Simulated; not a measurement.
# C2H6ClNOW: results and run times by method

C2H6ClNOW (SMILES C[N]=[W]([CH3])(=[O])[Cl]) has 12 atoms, and is taken here as neutral and with spin multiplicity 3, which need not be its ground state. A run at the CCSD(T)/def2-SVP level (136 basis functions) finished in 5.7 min, on 2 threads of an Intel Xeon Platinum 8259CL (Cascade Lake).

Neighbour distances include: W–Cl 2.33 Å, W–O 1.69 Å, W–N 1.92 Å, W–C 2.11 Å. Single points, run with an electronic-structure code. Settings: unrestricted; core potential. Each run used 2 threads of an Intel Xeon Platinum 8259CL (Cascade Lake).

| Method | Basis | Energy (hartree) | Correlation energy (hartree) | Wall time | Notes |
| --- | --- | --- | --- | --- | --- |
| MP2 | def2-TZVPP (306 functions) | −736.01628 | −1.42693 | 2.1 min | 9 frozen orbitals |
| CCSD(T) | def2-SVP (136 functions) | −735.30709 | −1.15376 | 5.7 min | 9 frozen orbitals |

No ratio is drawn from the two times, since the runs differ in settings.

Another geometry was used too. Neighbour distances include: W–Cl 2.31 Å, W–O 1.70 Å, W–N 1.74 Å, W–C 2.11 Å. Single point, computed with an electronic-structure code. Settings: def2-SVPD (193 functions); unrestricted; core potential. PBE0 took 42 s on 2 threads of an Intel Xeon Platinum 8259CL (Cascade Lake). Result: energy −736.41468 hartree.

The CCSD(T)/def2-SVP run was launched with `dft run input.yaml --threads 2 --pin off --max-ram 6090MiB --events-out events.jsonl --progress --plain --runs-dir runs`.

Times are wall-clock times, each measured once on a host shared with other jobs, which makes it rough. The times of the program are those of a development build of December 2026. Unless noted, its times include a search for a lower state from other starts. Results belong to these settings; their convergence is not shown here.
